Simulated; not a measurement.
# How long does HSE06 take for B48N47O?

The system is a supercell of composition B48N47O with a charge of −1 per cell. A run at the HSE06 level (96 atoms, 1×1×1 shifted k mesh) finished in 12 s, on one NVIDIA GB200 GPU and 8 threads of an Arm Neoverse V2.

Cell: 96 atoms, edges of 7.623, 8.802 and 8.407 Å, angles of 90°, 5.88 Å³ per atom. Single point with forces, populations and analysis of states, computed with an electronic-structure code. Settings: plane waves to 420 eV with PAW; a 1×1×1 shifted k mesh; no spin polarisation; symmetry off. HSE06 took 12 s on one NVIDIA GB200 GPU and 8 threads of an Arm Neoverse V2. Result: gap 1.26 eV, largest force 0.810 eV/Å.

The forces show that the atoms are well away from equilibrium.

Starting cell: 96 atoms, edges of 7.623, 8.802 and 8.407 Å, angles of 90°, 5.88 Å³ per atom. Its atoms' positions may differ from those above. Relaxation of the atoms, run with an electronic-structure code. Further output: populations. Settings: plane waves to 420 eV with PAW; a 1×1×1 shifted k mesh; no spin polarisation; symmetry off. PBEsol took 12 s on one NVIDIA GB200 GPU and 8 threads of an Arm Neoverse V2. Result: gap 0.55 eV.

The HSE06 run was launched with `dft run in.yaml --threads 8 --pin off --max-ram 118750MiB --runs-dir r --events-out ev --progress --plain --backend cuda --devices 0, --max-vram 170GiB`.

Times are wall-clock times, each measured once on a host shared with other jobs, which makes it rough. Other jobs may have used the GPU too. The program was a development build of December 2026, and later builds may differ in speed. Gaps lie between the cell's highest filled and lowest empty level on the k mesh. The 1×1×1 mesh is coarse, and a denser one would cost more. The results hold for the settings shown, and need not be converged.
